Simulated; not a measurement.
# ZnSn2N: results and run times by method

The system is a crystal of composition ZnSn2N. A run at the r²SCAN level (4 atoms, 12×12×12 k mesh) needed 88 s, on 1 thread of an Intel Xeon Platinum 8375C (Ice Lake). Every run below took under five minutes.

Cell: 4 atoms, space group R3m, edges of 8.835 Å, angles of 21.7°, 20.70 Å³ per atom. Single points with forces and stress, computed with an electronic-structure code. Settings: a 12×12×12 k mesh; no spin polarisation. Hardware for each run: 1 thread of an Intel Xeon Platinum 8375C (Ice Lake).

| Method | Basis | Gap (eV) | Pressure (GPa) | Largest force (eV/Å) | Wall time | Notes |
| --- | --- | --- | --- | --- | --- | --- |
| PBE | PAW, 420 eV | none | 0.0 | 0.009 | 2.8 min | also bands on a path, DOS, Bader charges, populations and fields on a grid |
| r²SCAN | PAW, 500 eV | none | −2.8 | 0.270 | 88 s |  |

No ratio is drawn from the two times, since the runs differ in settings.

The r²SCAN run was launched with `dft run input.yaml --threads 1 --pin off --max-ram 2560MiB --backend cpu --events-out ev --progress --plain --runs-dir out`.

Times are wall-clock times, each measured once on a shared host, where other jobs can slow it. The program was a development build of December 2026, and later builds may differ in speed. The results hold for the settings shown, and need not be converged.
